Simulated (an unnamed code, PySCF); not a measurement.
# The cost of calculations on C6H8NP

C6H8NP (SMILES C=Cc1cn(C)cp1) has 16 atoms, and is taken here as neutral and with spin multiplicity 1.

Neighbour distances: C–P 1.71 to 1.78 Å, C–N 1.35 to 1.44 Å, C–C 1.33 to 1.45 Å, C–H 1.08 to 1.09 Å. Single points, run with the unnamed code. Each run used 4 threads of an Arm Neoverse V2.

| Method | Basis | Energy (hartree) | Wall time | Notes |
| --- | --- | --- | --- | --- |
| r²SCAN-D4 | def2-SVP (156 functions) | −629.01617 | 2.4 s | no search from other starts |
| HF | STO-3G (52 functions) | −619.67771 | 0.22 s |  |

No ratio is drawn from the two times, since the runs differ in settings.

Neighbour distances: C–P 1.71 to 1.78 Å, C–N 1.35 to 1.44 Å, C–C 1.33 to 1.45 Å, C–H 1.08 to 1.09 Å. NMR calculation with field gradients, computed with PySCF 2.14.0 (with in-house routines). Settings: pcSseg-1 (183 functions); density fitting; PBE0. Result: mean C shielding 62.0 ppm, mean H shielding 26.09 ppm, HOMO–LUMO gap 5.51 eV.

The r²SCAN-D4/def2-SVP run was launched with `dft run input.yaml --threads 4 --pin off --max-ram 7830MiB --events-out events.jsonl --progress --plain --runs-dir runs`.

Each time is the wall time of a single run on a host shared with other jobs, which makes it rough. The unnamed code was a development build of December 2026, and later builds may differ in speed. Unless noted, its times include a search for a lower state from other starts. Results belong to these settings; their convergence is not shown here.
